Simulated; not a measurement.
What PBE and RPA@PBE cost for C12H20O4Ti

C12H20O4Ti has 37 atoms, and is taken here as neutral and with spin multiplicity 1. A run at the RPA@PBE/def2-SVP level (355 basis functions) needed 6.5 s, on one NVIDIA H100 GPU and 2 threads of an AMD EPYC 7R13 (Zen 3), building on an earlier run.

Neighbour distances include: Ti–O 1.92 to 2.27 Å, Ti–C 2.09 to 2.10 Å, C–O 1.26 to 1.30 Å, C–C 1.39 to 1.52 Å. Single points, computed with an electronic-structure code. Settings: no search from other starts; started from an earlier run. Each one ran with one NVIDIA H100 GPU and 2 threads of an AMD EPYC 7R13 (Zen 3).

Method     Basis                      Energy (hartree)  Correlation energy (hartree)  HOMO–LUMO gap (eV)  Dipole (D)  Wall time  Notes
PBE-D4     def2-SVP (355 functions)   −1618.04137       –                             2.40                –           6.0 s
r²SCAN-D4  def2-TZVP (661 functions)  −1619.69040       –                             2.77                4.61        8.0 s      density fitting; also forces
PBE0-D4    def2-SVP (355 functions)   −1618.09401       –                             4.64                –           6.5 s
PBE-QIDH   def2-TZVP (661 functions)  −1618.74227       –                             –                   –           12 s       21 frozen orbitals; density fitting
MP2        def2-SVP (355 functions)   −1616.02855       −2.68322                      –                   –           3.6 s      21 frozen orbitals
RPA@PBE    def2-SVP (355 functions)   −1617.40895       −4.27952                      –                   –           6.5 s      21 frozen orbitals

No ratio to PBE-D4/def2-SVP is drawn for the higher levels, because of different settings or a start from an earlier run.

The RPA@PBE/def2-SVP run was launched with:
    dft run in.yaml --threads 2 --pin off --events-out ev --progress --plain --max-ram 22528MiB --backend cuda --devices 0, --max-vram 18GiB

Times are wall-clock times, each measured once on a host shared with other jobs, which makes it rough. Other jobs may have used the GPU too. The program was a development build of December 2026, and later builds may differ in speed. The results hold for the settings shown, and need not be converged.
